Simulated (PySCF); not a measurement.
# C4H20BSi4: results and run times by method

C4H20BSi4 has 29 atoms, and is taken here with a charge of −1 and with spin multiplicity 1. An NMR calculation at the PBE0/pcSseg-1 level (281 basis functions) needed 88 s in PySCF, on 1 thread of an Arm Neoverse V2.

Neighbour distances: Si–C 1.87 Å, B–C 1.66 Å, Si–H 1.47 to 1.49 Å, C–H 1.10 Å. NMR calculation with field gradients, run with PySCF 2.14.0 (with in-house routines). Settings: pcSseg-1 (281 functions); density fitting. PBE0 took 88 s on 1 thread of an Arm Neoverse V2. Result: mean C shielding 179.9 ppm, mean H shielding 29.71 ppm, HOMO–LUMO gap 7.53 eV.

The geometry is the same as above. TDDFT calculation with polarisability, computed with PySCF 2.14.0 (with in-house routines). Settings: 6-31+G* (218 functions); density fitting. OPBE (3 singlets and 4 triplets; Tamm–Dancoff) took 78 s on 1 thread of an Arm Neoverse V2. Result: lowest singlet excitation 4.53 eV, HOMO–LUMO gap 4.52 eV.

Times are wall-clock times, each measured once on a host shared with other jobs, which makes it rough. The results hold for the settings shown, and need not be converged.
